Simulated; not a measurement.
# C2H4Si: results and run times by method

C2H4Si has 7 atoms, and is taken here as neutral and with spin multiplicity 1. A run at the CCSD(T)/def2-TZVPP level (160 basis functions) finished in 17 s, on 2 threads of an Arm Neoverse V1. Every run below took under a minute.

Neighbour distances: Si–C 1.68 Å, C–C 1.30 Å, Si–H 1.47 Å, C–H 1.09 Å. Single points, run with an electronic-structure code. Settings: def2-TZVPP (160 functions). Each run used 2 threads of an Arm Neoverse V1.

| Method | Energy (hartree) | Correlation energy (hartree) | HOMO–LUMO gap (eV) | Wall time | Notes |
| --- | --- | --- | --- | --- | --- |
| PBE-D4 | −367.79346 | – | – | 1.4 s |  |
| r²SCAN-D4 | −367.96999 | – | – | 3.2 s |  |
| B3LYP-D4 | −368.08180 | – | – | 1.9 s |  |
| PBE0-D4 | −367.82447 | – | 5.17 | 1.9 s |  |
| ωB97M-V | −367.98090 | – | – | 6.5 s |  |
| CCSD(T) | −367.42194 | −0.49323 | – | 17 s | 7 frozen orbitals |

At the same numerical settings on the same kind of machine, r²SCAN-D4 took about 2.2 times as long as PBE-D4, ωB97M-V about 4.5 times and CCSD(T) about 12 times.

The CCSD(T) run was launched with `dft run in.yaml --threads 2 --pin off --events-out ev --progress --plain --max-ram 4352MiB`.

Times are wall-clock times, each measured once on a host shared with other jobs, which makes it rough. The program was a development build of December 2026, and later builds may differ in speed. Unless noted, its times include a search for a lower state from other starts. Results belong to these settings; their convergence is not shown here.
